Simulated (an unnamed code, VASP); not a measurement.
# What r²SCAN cost for Li2WO4

The system is a crystal of composition Li2WO4. A relaxation of cell and atoms at the r²SCAN+rVV10 level (7 atoms, 8×8×8 k mesh) needed 78 s in the unnamed code, on 4 threads of an Arm Neoverse V1.

Starting cell: 7 atoms, space group I-4, edges of 5.595 Å, angles of 132.1°, 132.1° and 70.1°, 13.51 Å³ per atom. Relaxation of cell and atoms, computed with the unnamed code. Settings: plane waves to 500 eV with PAW; an 8×8×8 k mesh; no spin polarisation. r²SCAN+rVV10 took 78 s on 4 threads of an Arm Neoverse V1. Result: relaxed volume 13.04 Å³/atom, gap 5.40 eV.

The cell is the same as at the start above. Single point with forces and stress, run with VASP 6.6.1. Settings: plane waves to 750 eV with PAW (Li_sv, O, W_sv); an 8×8×8 k mesh; no spin polarisation; PBEsol. Result: gap 4.88 eV, pressure 1.5 GPa, largest force 0.408 eV/Å.

The r²SCAN+rVV10 run was launched with `dft run input.yaml --threads 4 --pin off --max-ram 4608MiB --backend cpu --events-out ev --progress --plain --runs-dir out`.

Times are wall-clock times, each measured once on a shared host, where other jobs can slow it. The times of the unnamed code are those of a development build of December 2026. Gaps are read on the k mesh, which can miss the band edges. Results belong to these settings; their convergence is not shown here.
